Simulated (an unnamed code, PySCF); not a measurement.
# How long does CCSD(T) take for C4H6F3NO?

C4H6F3NO (SMILES CNC(=O)CC(F)(F)F) has 15 atoms, and is taken here as neutral and with spin multiplicity 1. A run at the CCSD(T)/def2-SVP level (156 basis functions) finished in 80 s in the unnamed code, on 4 threads of an Arm Neoverse V1.

Neighbour distances include: C–F 1.33 to 1.35 Å, C–O 1.20 Å, C–N 1.35 to 1.45 Å, C–C 1.52 to 1.54 Å. NMR calculations, run with PySCF 2.14.0 (with in-house routines). Settings: density fitting. Each one ran with 1 thread of an Arm Neoverse N1.
- BP86 (pcSseg-1, 183 functions): mean C shielding 89.2 ppm, mean H shielding 28.55 ppm, HOMO–LUMO gap 5.55 eV
- KT3 (6-31G*, 138 functions; continuum solvent, acetone; also field gradients): mean C shielding 109.9 ppm, mean H shielding 29.32 ppm, HOMO–LUMO gap 5.89 eV
- PBE0 (MINI, 51 functions): mean C shielding 158.6 ppm, mean H shielding 27.42 ppm, HOMO–LUMO gap 8.03 eV

No ratio to BP86/pcSseg-1 is drawn for PBE0/MINI, since the runs differ in settings.

Another geometry was used too. Neighbour distances include: C–F 1.35 to 1.37 Å, C–O 1.23 Å, C–N 1.37 to 1.45 Å, C–C 1.51 to 1.54 Å. Single points, run with the unnamed code. Each run used 4 threads of an Arm Neoverse V1.
- MP2 (def2-TZVPP, 363 functions; 9 frozen orbitals): 12 s; energy −584.70578 hartree, correlation energy −1.83878 hartree
- CCSD(T) (def2-SVP, 156 functions; 9 frozen orbitals): 80 s; energy −583.69582 hartree, correlation energy −1.52716 hartree

No ratio is drawn from the two times, since the runs differ in settings.

Another geometry was used too. Neighbour distances include: C–F 1.33 to 1.35 Å, C–O 1.20 Å, C–N 1.35 to 1.44 Å, C–C 1.52 to 1.54 Å. Single point, run with the unnamed code. Settings: def2-SVP (156 functions); no search from other starts. r²SCAN-D4 took 2.3 s on 4 threads of an Arm Neoverse V1. Result: energy −584.85156 hartree.

The CCSD(T)/def2-SVP run was launched with `dft run input.yaml --threads 4 --pin off --max-ram 7830MiB --events-out events.jsonl --progress --plain --runs-dir runs`.

Times are wall-clock times, each measured once on a shared host, where other jobs can slow it. The unnamed code was a development build of December 2026, and later builds may differ in speed. Unless noted, its times include a search for a lower state from other starts. Results belong to these settings; their convergence is not shown here.
